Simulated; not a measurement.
# How long does r²SCAN take for C2H9Si2?

C2H9Si2 (SMILES CC([SiH2+])[SiH3]) has 13 atoms, and is taken here with a charge of +1 and with spin multiplicity 1. A run at the r²SCAN-D4/def2-SVP level (109 basis functions) needed 1.7 s, on 2 threads of an AMD EPYC 7R43 (Zen 3). Every run below took under ten seconds.

Neighbour distances: Si–C 1.86 to 2.00 Å, C–C 1.54 Å, Si–H 1.46 Å, C–H 1.09 to 1.10 Å. Single points, computed with an electronic-structure code. Each run used 2 threads of an AMD EPYC 7R43 (Zen 3).

| Method | Basis | Energy (hartree) | Wall time | Notes |
| --- | --- | --- | --- | --- |
| r²SCAN-D4 | def2-SVP (109 functions) | −659.94092 | 1.7 s | no search from other starts |
| HF | STO-3G (37 functions) | −651.06465 | 0.20 s |  |

No cost ratio is given, since the runs differ in settings.

The r²SCAN-D4/def2-SVP run was launched with `dft run input.yaml --threads 2 --pin off --max-ram 4350MiB --events-out events.jsonl --progress --plain --runs-dir runs`.

Times are wall-clock times, each measured once on a shared host, where other jobs can slow it. The times of the program are those of a development build of December 2026. Unless noted, its times include a search for a lower state from other starts. Results belong to these settings; their convergence is not shown here.
